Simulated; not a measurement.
# CH6BClSSi: results and run times by method

CH6BClSSi (SMILES S[SiH2]BCCl) has 11 atoms, and is taken here as neutral and with spin multiplicity 1. A geometry optimisation at the PBE0-D4/STO-3G level (43 basis functions) took 70 s, on 1 thread of an Arm Neoverse V2. Every run below took under five minutes.

Neighbour distances at the start include: Si–S 2.10 Å, C–Cl 1.72 Å, B–Si 1.91 Å, B–C 1.63 Å. Geometry optimisations, computed with an electronic-structure code.

| Method | Basis | Energy (hartree) | Dipole (D) | Wall time | Hardware | Notes |
| --- | --- | --- | --- | --- | --- | --- |
| PBE-D4 | def2-SVP (112 functions) | −1213.43803 | 2.51 | 32 s | 4 threads, Arm Neoverse V1 |  |
| PBE0-D4 | STO-3G (43 functions) | −1200.44637 | 1.61 | 70 s | 1 thread, Arm Neoverse V2 | no search from other starts |

No ratio is drawn from the two times, since the runs differ in hardware and settings.

The PBE0-D4/STO-3G run was launched with `dft run input.yaml --threads 1 --pin off --max-ram 2048MiB --backend cpu --events-out ev --progress --plain --runs-dir out`.

Each time is the wall time of a single run on a host shared with other jobs, which makes it rough. The times of the program are those of a development build of December 2026. Unless noted, its times include a search for a lower state from other starts. Results belong to these settings; their convergence is not shown here.
